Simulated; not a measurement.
# Timings for C2H7GaSi: r²SCAN, CCSD(T) and more

C2H7GaSi (SMILES C[SiH2][CH2][Ga]) has 11 atoms, and is taken here as neutral and with spin multiplicity 1. A run at the CCSD(T)/def2-SVP level (113 basis functions) finished in 12 s, on 2 threads of an Arm Neoverse V1. Every run below took under a minute.

Neighbour distances: Ga–C 2.04 Å, Si–C 1.87 to 1.88 Å, Si–H 1.50 Å, C–H 1.10 to 1.11 Å. Single points, run with an electronic-structure code. Each run used 2 threads of an Arm Neoverse V1.

| Method | Basis | Energy (hartree) | Correlation energy (hartree) | HOMO–LUMO gap (eV) | Dipole (D) | Wall time | Notes |
| --- | --- | --- | --- | --- | --- | --- | --- |
| PBE0 | def2-TZVPD (234 functions) | −2294.33010 | – | 4.33 | 0.87 | 11 s | also forces |
| MP2 | def2-TZVPP (250 functions) | −2292.72027 | −0.68530 | – | – | 7.5 s | 16 frozen orbitals |
| CCSD(T) | def2-SVP (113 functions) | −2292.24506 | −0.64921 | – | – | 12 s | 16 frozen orbitals |

No ratio to PBE0/def2-TZVPD is drawn for MP2/def2-TZVPP or CCSD(T)/def2-SVP, since the runs differ in settings.

Another geometry was used too. Neighbour distances: Ga–C 2.15 Å, Si–C 1.89 to 1.91 Å, Si–H 1.48 Å, C–H 1.09 to 1.10 Å. Single point, computed with an electronic-structure code. Settings: def2-SVP (113 functions); no search from other starts. r²SCAN-D4 took 2.6 s on 2 threads of an Arm Neoverse V1. Result: energy −2294.27943 hartree.

The CCSD(T)/def2-SVP run was launched with `dft run input.yaml --threads 2 --pin off --max-ram 4350MiB --events-out events.jsonl --progress --plain --runs-dir runs`.

Times are wall-clock times, each measured once on a host shared with other jobs, which makes it rough. The program was a development build of December 2026, and later builds may differ in speed. Unless noted, its times include a search for a lower state from other starts. The results hold for the settings shown, and need not be converged.
